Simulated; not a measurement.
# Timings for C3H11SbSi: PBE, CCSD(T) and more

C3H11SbSi has 16 atoms, and is taken here as neutral and with spin multiplicity 1. A run at the CCSD(T)/def2-SVP level (141 basis functions) finished in 42 s, on 4 threads of an Intel Xeon at 2.5 GHz, building on an earlier run. Every run below took under a minute.

Neighbour distances: Si–Sb 2.61 Å, Si–C 1.89 Å, Sb–H 1.73 Å, C–H 1.10 Å. Single points, run with an electronic-structure code. Settings: no search from other starts; core potential; started from an earlier run. Each one ran with 4 threads of an Intel Xeon at 2.5 GHz.

| Method | Basis | Energy (hartree) | Correlation energy (hartree) | HOMO–LUMO gap (eV) | Dipole (D) | Wall time | Notes |
| --- | --- | --- | --- | --- | --- | --- | --- |
| PBE-D4 | def2-TZVP (246 functions) | −650.44926 | – | 4.86 | – | 6.0 s |  |
| r²SCAN-D4 | def2-TZVP (246 functions) | −650.76559 | – | 5.29 | 1.54 | 14 s | also forces |
| HF | def2-TZVP (246 functions) | −648.28153 | – | 11.39 | – | 10 s |  |
| BHLYP-D4 | def2-TZVP (246 functions) | −650.63979 | – | 8.18 | – | 9.5 s |  |
| CAM-B3LYP-D4 | def2-TZVP (246 functions) | −650.70061 | – | 8.68 | – | 12 s |  |
| PBE0-D4 | def2-TZVP (246 functions) | −650.51610 | – | 6.58 | – | 8.5 s |  |
| MP2 | def2-TZVP (246 functions) | −649.27169 | −0.99015 | – | – | 9.6 s | 12 frozen orbitals |
| RPA@PBE | def2-TZVP (246 functions) | −649.83098 | −1.60954 | – | – | 17 s | 12 frozen orbitals |
| CCSD(T) | def2-SVP (141 functions) | −648.80669 | −0.76475 | – | – | 42 s | 12 frozen orbitals |

No ratio to PBE-D4/def2-TZVP is drawn for the higher levels, because of different settings or a start from an earlier run.

The CCSD(T)/def2-SVP run was launched with `dft run in.yaml --threads 4 --pin off --events-out ev --progress --plain --max-ram 4787MiB`.

Times are wall-clock times, each measured once on a shared host, where other jobs can slow it. The program was a development build of December 2026, and later builds may differ in speed. The results hold for the settings shown, and need not be converged.
